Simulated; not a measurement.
# C2H7O2Y: results and run times by method

C2H7O2Y (SMILES C[O][Y]([CH3])[OH]) has 12 atoms, and is taken here as neutral and with spin multiplicity 3, which need not be its ground state. A run at the B2PLYP/cc-pVTZ-DK level (295 basis functions) took 21 s, on 4 threads of an Intel Xeon Platinum 8581C (Emerald Rapids). Every run below took under a minute.

Neighbour distances include: Y–O 2.02 Å, Y–C 2.38 Å, C–O 1.39 Å, O–H 0.95 Å. Single points, computed with an electronic-structure code. Settings: unrestricted. Each one ran with 4 threads of an Intel Xeon Platinum 8581C (Emerald Rapids).
- HF (def2-SVPD, 176 functions; core potential; also forces): 15 s; energy −267.26083 hartree, dipole 5.57 D
- CAM-B3LYP-D3(BJ)-ATM (def2-mTZVPP, 154 functions; core potential): 4.1 s; energy −269.13407 hartree
- B2PLYP (cc-pVTZ-DK, 295 functions; 18 frozen orbitals): 21 s; energy −3615.44629 hartree

No ratio to HF/def2-SVPD is drawn for CAM-B3LYP-D3(BJ)-ATM/def2-mTZVPP or B2PLYP/cc-pVTZ-DK, since the runs differ in settings.

The B2PLYP/cc-pVTZ-DK run was launched with `dft run in.yaml --threads 4 --pin off --events-out ev --progress --plain --max-ram 10444MiB`.

Times are wall-clock times, each measured once on a shared host, where other jobs can slow it. The times of the program are those of a development build of December 2026. Unless noted, its times include a search for a lower state from other starts. The results hold for the settings shown, and need not be converged.
